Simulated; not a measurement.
# What r²SCAN and CCSD(T) cost for C5H4N2S

C5H4N2S (SMILES Cc1cnc(C#N)s1) has 12 atoms, and is taken here as neutral and with spin multiplicity 1. A run at the CCSD(T)/def2-SVP level (136 basis functions) took 35 s, on 2 threads of an Arm Neoverse V2.

Neighbour distances: C–S 1.73 to 1.76 Å, C–N 1.17 to 1.36 Å, C–C 1.38 to 1.49 Å, C–H 1.09 to 1.10 Å. Single points, computed with an electronic-structure code. Each one ran with 2 threads of an Arm Neoverse V2.
- MP2 (def2-TZVPP, 315 functions; 12 frozen orbitals): 14 s; energy −699.54017 hartree, correlation energy −1.35298 hartree
- CCSD(T) (def2-SVP, 136 functions; 12 frozen orbitals): 35 s; energy −698.89654 hartree, correlation energy −1.18969 hartree

No cost ratio is given, since the runs differ in settings.

Another geometry was used too. Neighbour distances: C–S 1.73 to 1.76 Å, C–N 1.15 to 1.34 Å, C–C 1.37 to 1.48 Å, C–H 1.07 to 1.09 Å. Single point, run with an electronic-structure code. Settings: def2-SVP (136 functions); no search from other starts. r²SCAN-D4 took 2.6 s on 2 threads of an Arm Neoverse V2. Result: energy −700.06302 hartree, HOMO–LUMO gap 3.93 eV.

The CCSD(T)/def2-SVP run was launched with `dft run input.yaml --threads 2 --pin off --max-ram 5220MiB --events-out events.jsonl --progress --plain --runs-dir runs`.

Times are wall-clock times, each measured once on a host shared with other jobs, which makes it rough. The times of the program are those of a development build of December 2026. Unless noted, its times include a search for a lower state from other starts. The results hold for the settings shown, and need not be converged.
